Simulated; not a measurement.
# SiHF2: results and run times by method

SiHF2 has 4 atoms, and is taken here with a charge of +1 and with spin multiplicity 3, which need not be its ground state. A run at the CCSD(T)/def2-QZVPP level (214 basis functions) took 93 s, on 4 threads of an Arm Neoverse V1.

Neighbour distances: Si–F 1.59 Å, Si–H 1.49 Å. Single points, run with an electronic-structure code. Settings: unrestricted.

| Method | Basis | Energy (hartree) | Correlation energy (hartree) | Wall time | Hardware | Notes |
| --- | --- | --- | --- | --- | --- | --- |
| BLYP | cc-pVDZ (51 functions) | −489.32633 | – | 3.0 s | 1 thread, AMD EPYC 7R13 (Zen 3) |  |
| PBE | cc-pVDZ (51 functions) | −489.00114 | – | 2.9 s | 1 thread, AMD EPYC 7R13 (Zen 3) |  |
| r²SCAN | cc-pVDZ (51 functions) | −489.22854 | – | 6.0 s | 1 thread, AMD EPYC 7R13 (Zen 3) |  |
| HF | cc-pVDZ (51 functions) | −487.96471 | – | 0.52 s | 1 thread, AMD EPYC 7R13 (Zen 3) |  |
| B3LYP | cc-pVDZ (51 functions) | −489.34314 | – | 1.5 s | 1 thread, AMD EPYC 7R13 (Zen 3) |  |
| PBE0 | cc-pVDZ (51 functions) | −489.01270 | – | 1.8 s | 1 thread, AMD EPYC 7R13 (Zen 3) |  |
| ωB97M-V | cc-pVDZ (51 functions) | −489.24843 | – | 6.5 s | 1 thread, AMD EPYC 7R13 (Zen 3) |  |
| B2PLYP | cc-pVDZ (51 functions) | −489.05798 | – | 3.6 s | 1 thread, AMD EPYC 7R13 (Zen 3) | 7 frozen orbitals |
| RPA@PBE | cc-pVDZ (51 functions) | −488.62322 | −0.71776 | 4.5 s | 1 thread, AMD EPYC 7R13 (Zen 3) | 7 frozen orbitals |
| CCSD(T) | cc-pVDZ (51 functions) | −488.42721 | −0.46250 | 7.0 s | 1 thread, AMD EPYC 7R13 (Zen 3) | 7 frozen orbitals |
| CCSD(T) | def2-QZVPP (214 functions) | −488.76428 | −0.65378 | 93 s | 4 threads, Arm Neoverse V1 | 7 frozen orbitals |
| CCSDT(Q) | cc-pVDZ (51 functions) | −488.43001 | −0.46529 | 27 s | 1 × NVIDIA H100 + 2 threads, AMD EPYC 7R13 (Zen 3) | 7 frozen orbitals |

No ratio to PBE/cc-pVDZ is drawn for the higher levels, because of different hardware or settings or searches for a lower state. CCSDT(Q)/cc-pVDZ lies 2.80 millihartree below CCSD(T)/cc-pVDZ.

The CCSD(T)/def2-QZVPP run was launched with `dft run in.yaml --threads 4 --pin off --events-out ev --progress --plain --max-ram 9574MiB`.

Each time is the wall time of a single run on a host shared with other jobs, which makes it rough. Other jobs may have used the GPU too. The times of the program are those of a development build of December 2026. Unless noted, its times include a search for a lower state from other starts. The results hold for the settings shown, and need not be converged.
